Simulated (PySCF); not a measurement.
GdH4S4 at 2 levels of theory: results, times and hardware

GdH4S4 has 9 atoms, and is taken here with a charge of −1 and with spin multiplicity 1. A run at the B3LYP level (125 basis functions) took 11 s in PySCF, on 2 threads of an Arm Neoverse V1, building on an earlier run.

Neighbour distances: Gd–S 2.68 Å, S–H 1.36 Å. Single points with forces, run with PySCF 2.14.0. Settings: Gd lcecp-1-SVP with ECP53, S def2-SVP, H def2-SVP (125 functions); density fitting; 7 f electrons in the core, outside the multiplicity; started from an earlier run. Hardware for each run: 2 threads of an Arm Neoverse V1.

Method  Energy (hartree)  HOMO–LUMO gap (eV)  Wall time
PBE     −1630.19362       4.18                11 s
B3LYP   −1630.96469       5.49                11 s

No ratio is drawn from the two times, because of a start from an earlier run.

The B3LYP run was launched with:
    OMP_NUM_THREADS=2 python run.py

Times are wall-clock times, each measured once on a shared host, where other jobs can slow it. Results belong to these settings; their convergence is not shown here.
